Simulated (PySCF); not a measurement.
# CH6F2Si2 at 6 levels of theory: results, times and hardware

CH6F2Si2 (SMILES C[SiH](F)[SiH2]F) has 11 atoms, and is taken here as neutral and with spin multiplicity 3, which need not be its ground state. A run at the B3LYP/def2-SVP level (108 basis functions) needed 81 s in PySCF, on 1 thread of an Arm Neoverse V1. Every run below took under five minutes.

Neighbour distances include: Si–Si 2.36 Å, Si–F 1.61 Å, Si–C 1.86 Å, Si–H 1.49 Å. Single points, run with PySCF 2.14.0. Settings: def2-SVP (108 functions); unrestricted.
- PBE: 59 s on 1 thread of an Intel Xeon Platinum 8259CL (Cascade Lake); energy −819.39285 hartree, dipole 1.61 D
- M06-L: 2.7 min on 1 thread of an Arm Neoverse V1; energy −819.90246 hartree, dipole 1.61 D
- r²SCAN: 2.7 min on 1 thread of an Arm Neoverse V1; energy −819.78066 hartree, dipole 1.65 D
- B3LYP: 81 s on 1 thread of an Arm Neoverse V1; energy −819.97584 hartree, dipole 1.59 D
- M06-2X: 3.4 min on 1 thread of an Arm Neoverse V1; energy −819.79610 hartree, dipole 1.55 D
- PBE0: 84 s on 1 thread of an Arm Neoverse V1; energy −819.45216 hartree, dipole 1.59 D

With matching settings and hardware, PBE0 took about 0.51 times as long as M06-L. A ratio under one can come from fewer iterations or a quieter host.

The B3LYP run was launched with `OMP_NUM_THREADS=1 python input.py`.

Each time is the wall time of a single run on a host shared with other jobs, which makes it rough. The results hold for the settings shown, and need not be converged.
